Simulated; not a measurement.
The cost of calculations on Cu3Te6

Cu3Te6 has 9 atoms, and is taken here with a charge of +1 and with spin multiplicity 3, which need not be its ground state. A run at the PBE0-D4/def2-SVP level (249 basis functions) needed 93 s, on 4 threads of an Arm Neoverse V2. Every run below took under five minutes.

Neighbour distances: Te–Te 2.76 to 2.84 Å, Cu–Te 2.51 to 2.71 Å, Cu–Cu 2.49 to 2.55 Å. Single points, run with an electronic-structure code. Settings: def2-SVP (249 functions); unrestricted; no search from other starts; core potential. Hardware for each run: 4 threads of an Arm Neoverse V2.

Method   Energy (hartree)  Wall time  Notes
PBE-D4   −6528.38513       30 s       started from an earlier run
B97M-V   −6528.02294       2.1 min    started from an earlier run
PBE0-D4  −6528.45752       93 s

No ratio to PBE-D4 is drawn for B97M-V or PBE0-D4, because of different settings or a start from an earlier run.

The PBE0-D4 run was launched with:
    dft run in.yaml --threads 4 --pin off --events-out ev --progress --plain --max-ram 6963MiB

Each time is the wall time of a single run on a shared host, where other jobs can slow it. The program was a development build of December 2026, and later builds may differ in speed. Results belong to these settings; their convergence is not shown here.
